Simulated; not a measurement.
# KNOIF at 4 levels of theory: results, times and hardware

KNOIF has 5 atoms, and is taken here as neutral and with spin multiplicity 1. A run at the B3LYP-D3(BJ)/def2-TZVPD level (212 basis functions) took 25 s, on 1 thread of an Intel Xeon at 2.5 GHz (Skylake/Cascade Lake). Every run below took under a minute.

Neighbour distances include: K–I 3.28 Å, K–F 2.18 Å, K–O 3.19 Å, K–N 3.20 Å. Single points, computed with an electronic-structure code. Settings: def2-TZVPD (212 functions); core potential. Each run used 1 thread of an Intel Xeon at 2.5 GHz (Skylake/Cascade Lake).

| Method | Energy (hartree) | Wall time |
| --- | --- | --- |
| r²SCAN-D3(BJ) | −1127.53011 | 22 s |
| HF | −1124.59838 | 15 s |
| B3LYP-D3(BJ) | −1127.65837 | 25 s |
| ωB97X | −1127.52445 | 49 s |

At the same numerical settings on the same kind of machine, B3LYP-D3(BJ) took about 1.7 times as long as HF.

The B3LYP-D3(BJ) run was launched with `dft run in.yaml --threads 1 --pin off --max-ram 2610MiB --events-out events.jsonl --progress --plain --runs-dir runs`.

Times are wall-clock times, each measured once on a shared host, where other jobs can slow it. The program was a development build of December 2026, and later builds may differ in speed. Unless noted, its times include a search for a lower state from other starts. The results hold for the settings shown, and need not be converged.
